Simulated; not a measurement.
# Ga2S: results and run times by method

The system is a crystal of composition Ga2S. A run at the r²SCAN level (3 atoms, 10×10×8 k mesh) took 21 s, on 1 thread of an Intel Xeon 6975P-C (Granite Rapids). Every run below took under a minute.

Cell: 3 atoms, space group C222, edges of 3.727, 3.727 and 4.762 Å, angles of 90°, 90° and 107.9°, 20.99 Å³ per atom. Single points with forces and stress, computed with an electronic-structure code. Settings: a 10×10×8 k mesh; no spin polarisation. Each one ran with 1 thread of an Intel Xeon 6975P-C (Granite Rapids).
- PBE (plane waves to 420 eV with PAW; also bands on a path, DOS, Bader charges, populations and fields on a grid): 46 s; no gap, pressure 0.0 GPa, largest force 0.001 eV/Å
- r²SCAN (plane waves to 500 eV with PAW): 21 s; no gap, pressure −2.4 GPa, largest force 0.041 eV/Å

No cost ratio is given, since the runs differ in settings.

The r²SCAN run was launched with `dft run input.yaml --threads 1 --pin off --max-ram 2560MiB --backend cpu --events-out ev --progress --plain --runs-dir out`.

Each time is the wall time of a single run on a shared host, where other jobs can slow it. The program was a development build of December 2026, and later builds may differ in speed. The results hold for the settings shown, and need not be converged.
